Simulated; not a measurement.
# The cost of calculations on CH3MgS

CH3MgS has 6 atoms, and is taken here as neutral and with spin multiplicity 2. A run at the CCSD(T)/def2-TZVPP level (147 basis functions) finished in 80 s, on 2 threads of an Arm Neoverse V1.

Neighbour distances: C–S 1.79 Å, Mg–C 2.14 Å, S–H 1.35 Å, C–H 1.09 Å. Single points, run with an electronic-structure code. Settings: def2-TZVPP (147 functions); unrestricted. Each run used 2 threads of an Arm Neoverse V1.
- PBE-D4: 2.6 s; energy −637.81981 hartree
- r²SCAN-D4: 6.5 s; energy −638.08684 hartree
- B3LYP-D4: 3.9 s; energy −638.21582 hartree
- PBE0-D4: 3.4 s; energy −637.87635 hartree
- ωB97M-V: 12 s; energy −638.10288 hartree
- CCSD(T) (7 frozen orbitals): 80 s; energy −637.34163 hartree, correlation energy −0.59320 hartree

No ratio to PBE-D4 is drawn for the higher levels, because of different settings or searches for a lower state.

The CCSD(T) run was launched with `dft run in.yaml --threads 2 --pin off --events-out ev --progress --plain --max-ram 4352MiB`.

Each time is the wall time of a single run on a shared host, where other jobs can slow it. The times of the program are those of a development build of December 2026. Unless noted, its times include a search for a lower state from other starts. The results hold for the settings shown, and need not be converged.
